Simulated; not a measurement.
# The cost of calculations on C2PSi

C2PSi (SMILES [Si]#CC#P) has 4 atoms, and is taken here as neutral and with spin multiplicity 2. A run at the r²SCAN-D4/def2-SVP level (64 basis functions) took 23 s, on 1 thread of an Intel Xeon at 2.5 GHz (Skylake/Cascade Lake). Every run below took under a minute.

Neighbour distances: C–P 1.63 Å, Si–C 1.76 Å, C–C 1.27 Å. Single points, run with an electronic-structure code. Settings: unrestricted. Hardware for each run: 1 thread of an Intel Xeon at 2.5 GHz (Skylake/Cascade Lake).
- r²SCAN-D4 (def2-SVP, 64 functions; no search from other starts): 23 s; energy −706.56487 hartree
- HF (STO-3G, 28 functions): 8.1 s; energy −697.19729 hartree

No ratio is drawn from the two times, since the runs differ in settings. ⟨S²⟩ of the unrestricted determinant reaches 2.13, against 0.75 for a pure spin state.

The r²SCAN-D4/def2-SVP run was launched with `dft run input.yaml --threads 1 --pin off --max-ram 2610MiB --events-out events.jsonl --progress --plain --runs-dir runs`.

Times are wall-clock times, each measured once on a shared host, where other jobs can slow it. The times of the program are those of a development build of December 2026. Unless noted, its times include a search for a lower state from other starts. The results hold for the settings shown, and need not be converged.
